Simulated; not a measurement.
# C2H2OSe: results and run times by method

C2H2OSe (SMILES C#C[Se]O) has 6 atoms, and is taken here as neutral and with spin multiplicity 1. A run at the CCSD(T)/def2-TZVPP level (169 basis functions) finished in 20 s, on 2 threads of an Intel Xeon 6975P-C (Granite Rapids). Every run below took under a minute.

Neighbour distances include: Se–O 1.80 Å, C–Se 1.82 Å, C–C 1.21 Å, O–H 0.96 Å. Single points, computed with an electronic-structure code. Settings: def2-TZVPP (169 functions). Each one ran with 2 threads of an Intel Xeon 6975P-C (Granite Rapids).
- PBE-D4: 0.95 s; energy −2553.62768 hartree
- r²SCAN-D4: 1.9 s; energy −2554.06168 hartree
- B3LYP-D4: 1.8 s; energy −2554.20169 hartree
- PBE0-D4: 1.6 s; energy −2553.69845 hartree, HOMO–LUMO gap 4.94 eV
- ωB97M-V: 4.3 s; energy −2553.97308 hartree
- CCSD(T) (12 frozen orbitals): 20 s; energy −2552.42640 hartree, correlation energy −0.85935 hartree

At the same numerical settings on the same kind of machine, ωB97M-V took about 2.2 times as long as r²SCAN-D4, and CCSD(T) about 10 times.

The CCSD(T) run was launched with `dft run in.yaml --threads 2 --pin off --events-out ev --progress --plain --max-ram 4352MiB`.

Each time is the wall time of a single run on a shared host, where other jobs can slow it. The times of the program are those of a development build of December 2026. Unless noted, its times include a search for a lower state from other starts. The results hold for the settings shown, and need not be converged.
